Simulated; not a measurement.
# The cost of calculations on GaAlSiH5OF

GaAlSiH5OF has 10 atoms, and is taken here as neutral and with spin multiplicity 1. A run at the r²SCAN-D4/def2-SVP level (121 basis functions) finished in 3.0 s, on 2 threads of an Intel Xeon Platinum 8375C (Ice Lake). Every run below took under ten seconds.

Neighbour distances include: Ga–O 2.08 Å, Al–Si 2.66 Å, Al–F 1.77 Å, Si–O 1.54 Å. No bond of normal length joins GaAlSiH3OF, H and H, which come within 0.81 Å. Single points, computed with an electronic-structure code. Each run used 2 threads of an Intel Xeon Platinum 8375C (Ice Lake).
- r²SCAN-D4 (def2-SVP, 121 functions; no search from other starts): 3.0 s; energy −2634.20768 hartree, HOMO–LUMO gap 3.81 eV
- HF (STO-3G, 51 functions): 3.9 s; energy −2600.17959 hartree

No ratio is drawn from the two times, since the runs differ in settings.

The r²SCAN-D4/def2-SVP run was launched with `dft run input.yaml --threads 2 --pin off --max-ram 4350MiB --events-out events.jsonl --progress --plain --runs-dir runs`.

Times are wall-clock times, each measured once on a host shared with other jobs, which makes it rough. The times of the program are those of a development build of December 2026. Unless noted, its times include a search for a lower state from other starts. Results belong to these settings; their convergence is not shown here.
